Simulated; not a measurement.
What BLYP and CCSD(T) cost for C3H4OS

C3H4OS (SMILES C=CSC=O) has 9 atoms, and is taken here as neutral and with spin multiplicity 1. A run at the CCSD(T)/def2-TZVPP level (222 basis functions) took 3.0 min, on 2 threads of an Arm Neoverse V1. Every run below took under five minutes.

Neighbour distances: C–S 1.74 to 1.76 Å, C–O 1.20 Å, C–C 1.33 Å, C–H 1.08 to 1.10 Å. Single points, computed with an electronic-structure code. Each one ran with 2 threads of an Arm Neoverse V1.

Method     Basis                       Energy (hartree)  Correlation energy (hartree)  HOMO–LUMO gap (eV)  Dipole (D)  Wall time  Notes
BLYP-D4    def2-TZVPP (222 functions)  −590.16265        –                             3.83                –           3.1 s
revPBE-D4  def2-TZVPP (222 functions)  −590.10307        –                             3.87                –           3.1 s
B97M-V     def2-TZVPP (222 functions)  −590.08160        –                             4.34                –           15 s
r²SCAN-D4  def2-TZVPP (222 functions)  −590.07064        –                             4.22                1.56        8.0 s      also forces
HSE06-D4   def2-TZVPP (222 functions)  −589.82697        –                             5.11                –           4.6 s
PBE0-D4    def2-TZVPP (222 functions)  −589.84448        –                             5.88                –           4.4 s
ωB97X-V    def2-TZVPP (222 functions)  −590.07556        –                             10.33               –           12 s
B2PLYP     def2-TZVPP (222 functions)  −589.92173        –                             –                   –           8.5 s      9 frozen orbitals
MP2        def2-QZVPP (418 functions)  −589.34745        −0.94740                      –                   –           39 s       9 frozen orbitals
RPA@PBE    def2-TZVPP (222 functions)  −589.73844        −1.42152                      –                   –           8.0 s      9 frozen orbitals
CCSD(T)    def2-TZVPP (222 functions)  −589.33901        −0.95871                      –                   –           3.0 min    9 frozen orbitals

At the same numerical settings on the same kind of machine, B2PLYP/def2-TZVPP took about 2.7 times as long as BLYP-D4/def2-TZVPP, RPA@PBE/def2-TZVPP about 2.6 times and CCSD(T)/def2-TZVPP about 57 times. No ratio to BLYP-D4/def2-TZVPP is drawn for r²SCAN-D4/def2-TZVPP or MP2/def2-QZVPP, since the runs differ in settings.

The CCSD(T)/def2-TZVPP run was launched with:
    dft run in.yaml --threads 2 --pin off --events-out ev --progress --plain --max-ram 4352MiB

Each time is the wall time of a single run on a shared host, where other jobs can slow it. The times of the program are those of a development build of December 2026. Unless noted, its times include a search for a lower state from other starts. The results hold for the settings shown, and need not be converged.
